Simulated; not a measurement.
C3H11AlHfO6 at 10 levels of theory: results, times and hardware

C3H11AlHfO6 has 22 atoms, and is taken here as neutral and with spin multiplicity 1. A run at the CCSD(T)/def2-TZVP level (408 basis functions) finished in 38 s, on one NVIDIA H100 GPU and 4 threads of an AMD EPYC 7R13 (Zen 3). Every run below took under a minute.

Neighbour distances include: Hf–Al 2.87 Å, Hf–O 1.90 to 2.07 Å, Al–O 1.72 to 1.95 Å, C–O 1.38 to 1.41 Å. Single points, computed with an electronic-structure code. Settings: core potential. Each one ran with one NVIDIA H100 GPU and 4 threads of an AMD EPYC 7R13 (Zen 3).

Method     Basis                      Energy (hartree)  Dipole (D)  Wall time  Notes
LDA        def2-TZVPP                 −857.92554        3.84        3.5 s      also forces
PBE-D4     def2-TZVPP                 −862.68167        3.82        2.8 s      also forces
B97M-V     def2-TZVPP                 −863.23738        3.90        6.8 s      also forces
r²SCAN-D4  def2-TZVPP                 −863.14239        3.93        3.4 s      also forces
B3LYP-D4   def2-TZVPP                 −863.50625        4.02        4.8 s      also forces
PBE0-D4    def2-TZVPP                 −862.68042        4.02        4.2 s      also forces
ωB97M-V    def2-TZVPP                 −863.14219        4.10        7.1 s      also forces
PBE-QIDH   def2-TZVPP                 −862.43262        –           3.8 s
MP2        def2-TZVPP                 −861.64123        –           3.8 s
CCSD(T)    def2-TZVP (408 functions)  −861.68844        –           38 s

No ratio to PBE-D4/def2-TZVPP is drawn for the higher levels, because of different settings or a GPU on a shared host.

Times are wall-clock times, each measured once on a shared host, where other jobs can slow it. Other jobs may have used the GPU too. The program was a development build of December 2026, and later builds may differ in speed. Unless noted, its times include a search for a lower state from other starts. The results hold for the settings shown, and need not be converged.
